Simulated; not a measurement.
What HF and r²SCAN cost for CHBNSe

CHBNSe (SMILES [B]=NC=[Se]) has 5 atoms, and is taken here as neutral and with spin multiplicity 2. A run at the r²SCAN-D4/def2-SVP level (79 basis functions) took 7.8 s, on 1 thread of an Intel Xeon at 2.5 GHz (Skylake/Cascade Lake).

Neighbour distances: C–Se 1.77 Å, C–N 1.31 Å, B–N 1.26 Å, C–H 1.09 Å. Single points, computed with an electronic-structure code. Settings: unrestricted. Hardware for each run: 1 thread of an Intel Xeon at 2.5 GHz (Skylake/Cascade Lake).

Method     Basis                    Energy (hartree)  Wall time  Notes
r²SCAN-D4  def2-SVP (79 functions)  −2519.30877       7.8 s      no search from other starts
HF         STO-3G (34 functions)    −2489.55825       6.9 s

No cost ratio is given, since the runs differ in settings. ⟨S²⟩ of the unrestricted determinant reaches 1.64, against 0.75 for a pure spin state.

The r²SCAN-D4/def2-SVP run was launched with:
    dft run input.yaml --threads 1 --pin off --max-ram 2610MiB --events-out events.jsonl --progress --plain --runs-dir runs

Times are wall-clock times, each measured once on a host shared with other jobs, which makes it rough. The program was a development build of December 2026, and later builds may differ in speed. Unless noted, its times include a search for a lower state from other starts. The results hold for the settings shown, and need not be converged.
